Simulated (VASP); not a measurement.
# What PBE and r²SCAN cost for Zr3S2

The system is a crystal of composition Zr3S2. A relaxation of cell and atoms at the r²SCAN level (5 atoms, 6×6×4 k mesh) needed 27 min in VASP, with 1 MPI rank on an Intel Xeon (Emerald Rapids).

Starting cell: 5 atoms, space group P-3m1, edges of 4.213, 4.213 and 6.555 Å, angles of 90°, 90° and 120°, 20.15 Å³ per atom. Relaxations of cell and atoms, computed with VASP 6.6.1. Settings: a 6×6×4 k mesh; no spin polarisation.
- PBE (plane waves to 500 eV with PAW (S, Zr_sv)): 5.7 min with 1 MPI rank on an AMD EPYC (Zen 5); relaxed volume 18.96 Å³/atom, no gap
- r²SCAN (plane waves to 550 eV with PAW (S, Zr_sv)): 27 min with 1 MPI rank on an Intel Xeon (Emerald Rapids); relaxed volume 18.86 Å³/atom, no gap

No cost ratio is given, since the runs differ in hardware and settings. The time of r²SCAN includes a first relaxation with PBE, which took 6.2 min.

Each step of the r²SCAN run was launched with `mpirun -np 1 vasp_std > vasp.out`.

Each time is the wall time of a single run on a shared host, where other jobs can slow it. Results belong to these settings; their convergence is not shown here.
